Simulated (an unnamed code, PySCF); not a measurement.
# The cost of calculations on C2H5Ge

C2H5Ge (SMILES [CH2]=[Ge+][CH3]) has 8 atoms, and is taken here with a charge of +1 and with spin multiplicity 1.

Neighbour distances: Ge–C 1.85 to 2.00 Å, C–H 1.10 Å. Single points, run with the unnamed code. Each one ran with 1 thread of an Intel Xeon 6975P-C (Granite Rapids).

| Method | Basis | Energy (hartree) | Wall time | Notes |
| --- | --- | --- | --- | --- |
| r²SCAN-D4 | def2-SVP (85 functions) | −2155.47433 | 1.1 s | no search from other starts |
| HF | STO-3G (33 functions) | −2129.16920 | 0.16 s |  |

No ratio is drawn from the two times, since the runs differ in settings.

Another geometry was used too. Neighbour distances: Ge–C 1.77 to 1.91 Å, C–H 1.10 Å. Single point, computed with PySCF 2.14.0 (with in-house routines). Settings: def2-TZVP (140 functions); density fitting; ωB97X-D3(BJ). Result: energy −2155.88167 hartree, HOMO–LUMO gap 8.78 eV.

The r²SCAN-D4/def2-SVP run was launched with `dft run input.yaml --threads 1 --pin off --max-ram 2610MiB --events-out events.jsonl --progress --plain --runs-dir runs`.

Each time is the wall time of a single run on a shared host, where other jobs can slow it. The times of the unnamed code are those of a development build of December 2026. Unless noted, its times include a search for a lower state from other starts. The results hold for the settings shown, and need not be converged.
